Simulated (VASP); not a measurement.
Ti4Al4N4 at 2 levels of theory: results, times and hardware

The system is an interface cell of composition Ti4Al4N4. A run at the r²SCAN+rVV10 level (12 atoms, 14×14×1 k mesh) needed 65 min in VASP, with 1 MPI rank on an AMD EPYC (Zen 5).

Cell: 12 atoms, edges of 3.130, 3.130 and 19.438 Å, angles of 90°, 90° and 120°. Single point with forces and stress, run with VASP 6.6.1. Settings: plane waves to 520 eV with PAW (Al, N, Ti_sv); a 12×12×2 k mesh; no spin polarisation. PBE took 6.8 min with 1 MPI rank on an AMD EPYC (Zen 5). Result: no gap, largest force 0.020 eV/Å.

Another structure of this composition: 12 atoms, edges of 2.988, 2.988 and 26.745 Å, angles of 90°. Single point with forces and stress, run with VASP 6.6.1. Settings: plane waves to 580 eV with PAW (Al, N, Ti_sv); a 14×14×1 k mesh; no spin polarisation. r²SCAN+rVV10 took 65 min with 1 MPI rank on an AMD EPYC (Zen 5). Result: no gap, largest force 1.530 eV/Å.

The forces show that the atoms are well away from equilibrium. The time of r²SCAN+rVV10 includes a first step with PBE, which took 18 min.

Each step of the r²SCAN+rVV10 run was launched with:
    mpirun -np 1 vasp_std > vasp.out

Times are wall-clock times, each measured once on a shared host, where other jobs can slow it. The results hold for the settings shown, and need not be converged.
